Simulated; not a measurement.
# MgTi24O48 at 4 levels of theory: results, times and hardware

The system is a supercell of composition MgTi24O48 with a charge of +2 per cell. A run at the HSE06 level (73 atoms, 1×1×1 shifted k mesh) finished in 44 s, on one NVIDIA H100 GPU and 2 threads of an AMD EPYC 7R13 (Zen 3). Every run below took under a minute.

Cell: 73 atoms, edges of 9.183, 9.183 and 8.817 Å, angles of 90°, 10.18 Å³ per atom. Single points with forces, populations and analysis of states, computed with an electronic-structure code. Settings: a 1×1×1 shifted k mesh; no spin polarisation; symmetry off.

| Method | Basis | Gap (eV) | Largest force (eV/Å) | Wall time | Hardware | Notes |
| --- | --- | --- | --- | --- | --- | --- |
| PBE | PAW, 420 eV | 2.30 | 0.122 | 3.9 s | 1 × NVIDIA H100 + 4 threads, AMD EPYC 7R13 (Zen 3) |  |
| r²SCAN | PAW, 500 eV | 2.66 | 0.156 | 8.6 s | 1 × NVIDIA H100 + 2 threads, AMD EPYC 7R13 (Zen 3) |  |
| HSE06 | PAW, 420 eV | 3.84 | 0.270 | 44 s | 1 × NVIDIA H100 + 2 threads, AMD EPYC 7R13 (Zen 3) | also fields on a grid |
| PBE0 | PAW, 420 eV | 4.61 | 0.271 | 25 s | 1 × NVIDIA H100 + 4 threads, AMD EPYC 7R13 (Zen 3) |  |

No ratio to PBE is drawn for r²SCAN, HSE06 or PBE0, because of different hardware or settings or a GPU on a shared host. The gap is 1.54 eV wider with HSE06 than with PBE.

The HSE06 run was launched with `dft run in.yaml --threads 2 --pin off --max-ram 19000MiB --runs-dir r --events-out ev --progress --plain --backend cuda --devices 0, --max-vram 18GiB`.

Each time is the wall time of a single run on a host shared with other jobs, which makes it rough. Other jobs may have used the GPU too. The program was a development build of December 2026, and later builds may differ in speed. Gaps lie between the cell's highest filled and lowest empty level on the k mesh. The 1×1×1 mesh is coarse, and a denser one would cost more. Results belong to these settings; their convergence is not shown here.
